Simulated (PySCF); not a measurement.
CH4ClGeNO at 2 levels of theory: results, times and hardware

CH4ClGeNO (SMILES O=C[NH][GeH2][Cl]) has 9 atoms, and is taken here as neutral and with spin multiplicity 1. An NMR calculation at the PBE0/pcSseg-1 level (136 basis functions) took 14 s in PySCF, on 1 thread of an AMD EPYC 7R43 (Zen 3). Every run below took under a minute.

Neighbour distances include: Ge–Cl 2.15 Å, Ge–N 1.85 Å, C–O 1.21 Å, C–N 1.36 Å. NMR calculations, run with PySCF 2.14.0 (with in-house routines). Settings: density fitting. Each one ran with 1 thread of an AMD EPYC 7R43 (Zen 3).

Method    Basis                     Mean C shielding (ppm)  Mean H shielding (ppm)  HOMO–LUMO gap (eV)  Wall time  Notes
PBE0      pcSseg-1 (136 functions)  13.4                    24.79                   7.59                14 s       continuum solvent, dimethylsulfoxide
mPW1PW91  pcSseg-2 (270 functions)  13.7                    25.04                   7.36                43 s

No cost ratio is given, since the runs differ in settings.

Times are wall-clock times, each measured once on a host shared with other jobs, which makes it rough. The results hold for the settings shown, and need not be converged.
